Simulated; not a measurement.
# Timings for C12H10N2Zr: PBE, PBE0 and more

C12H10N2Zr has 25 atoms, and is taken here as neutral and with spin multiplicity 3, which need not be its ground state. A run at the PBE0-D4/def2-TZVP level (534 basis functions) needed 13 s, on one NVIDIA H100 GPU and 2 threads of an AMD EPYC 7R13 (Zen 3). Every run below took under a minute.

Neighbour distances: Zr–C 2.24 to 2.53 Å, C–N 1.18 Å, C–C 1.42 to 1.43 Å, C–H 1.10 Å. Single points, computed with an electronic-structure code. Settings: unrestricted; no search from other starts; core potential. Each run used one NVIDIA H100 GPU and 2 threads of an AMD EPYC 7R13 (Zen 3).

| Method | Basis | Energy (hartree) | Dipole (D) | Wall time | Notes |
| --- | --- | --- | --- | --- | --- |
| PBE-D4 | def2-TZVP (534 functions) | −619.34936 | – | 11 s | density fitting; started from an earlier run |
| r²SCAN-D4 | def2-TZVP (534 functions) | −619.73775 | – | 14 s | density fitting; started from an earlier run |
| PBE0-D4 | def2-TZVP (534 functions) | −619.34787 | – | 13 s | density fitting |
| ωB97M-V | def2-mTZVP (329 functions) | −619.67841 | 9.85 | 44 s | also forces |

No ratio to PBE-D4/def2-TZVP is drawn for r²SCAN-D4/def2-TZVP, PBE0-D4/def2-TZVP or ωB97M-V/def2-mTZVP, because of different settings or a start from an earlier run.

The PBE0-D4/def2-TZVP run was launched with `dft run in.yaml --threads 2 --pin off --events-out ev --progress --plain --max-ram 32768MiB --backend cuda --devices 0, --max-vram 18GiB`.

Each time is the wall time of a single run on a shared host, where other jobs can slow it. Other jobs may have used the GPU too. The times of the program are those of a development build of December 2026. Results belong to these settings; their convergence is not shown here.
